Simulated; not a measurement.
# Timings for Y2Al3Si2: PBE and r²SCAN

The system is a periodic cell of composition Y2Al3Si2. A run at the r²SCAN level (7 atoms, 8×6×6 k mesh) needed 86 s, on 1 thread of an Intel Xeon at 2.7 GHz. Every run below took under five minutes.

Cell: 7 atoms, space group P1, edges of 5.158, 5.521 and 5.880 Å, angles of 89.5°, 70.7° and 66.3°, 20.47 Å³ per atom. Single points with forces and stress, run with an electronic-structure code. Settings: no spin polarisation. Hardware for each run: 1 thread of an Intel Xeon at 2.7 GHz.

| Method | Basis | k mesh | Gap (eV) | Pressure (GPa) | Largest force (eV/Å) | Wall time |
| --- | --- | --- | --- | --- | --- | --- |
| PBE | PAW, 420 eV | 6×4×4 | none | 0.0 | 0.074 | 15 s |
| r²SCAN | PAW, 500 eV | 8×6×6 | none | −0.5 | 0.143 | 86 s |

No cost ratio is given, since the runs differ in settings.

The r²SCAN run was launched with `dft run input.yaml --threads 1 --pin off --max-ram 2560MiB --backend cpu --events-out ev --progress --plain --runs-dir out`.

Each time is the wall time of a single run on a shared host, where other jobs can slow it. The program was a development build of December 2026, and later builds may differ in speed. Results belong to these settings; their convergence is not shown here.
